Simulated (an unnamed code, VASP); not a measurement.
# CaCdF4: results and run times by method

The system is an interface cell of composition CaCdF4. A run at the HSE06 level (6 atoms, 4×4×2 k mesh) took 7.3 s in the unnamed code, on 7 threads of an Arm Neoverse V2.

Cell: 6 atoms, edges of 3.833, 3.833 and 5.393 Å, angles of 90°. Single points with forces, populations and analysis of states, computed with the unnamed code. Settings: a 4×4×2 k mesh; no spin polarisation. Each run used 7 threads of an Arm Neoverse V2.

| Method | Basis | Gap (eV) | Largest force (eV/Å) | Wall time |
| --- | --- | --- | --- | --- |
| r²SCAN | PAW, 500 eV | 4.98 | 0.038 | 1.3 s |
| HSE06 | PAW, 420 eV | 6.38 | 0.028 | 7.3 s |

No ratio is drawn from the two times, since the runs differ in settings.

The cell is the same as above. Single points with forces and stress, run with VASP 6.6.1. Settings: no spin polarisation. Hardware for each run: 1 MPI rank on an AMD EPYC (Zen 5).

| Method | Basis | k mesh | Gap (eV) | Largest force (eV/Å) | Notes |
| --- | --- | --- | --- | --- | --- |
| PBEsol | PAW (Ca_sv, Cd, F), 520 eV | 6×6×4 | 4.11 | 0.019 | also fields on a grid |
| r²SCAN | PAW (Ca_sv, Cd, F), 580 eV | 4×4×2 | 4.95 | 0.029 |  |

The HSE06 run was launched with `dft run in.yaml --threads 7 --pin off --max-ram 13300MiB --runs-dir r --events-out ev --progress --plain`.

Times are wall-clock times, each measured once on a host shared with other jobs, which makes it rough. The unnamed code was a development build of December 2026, and later builds may differ in speed. Gaps lie between the cell's highest filled and lowest empty level on the k mesh. Results belong to these settings; their convergence is not shown here.
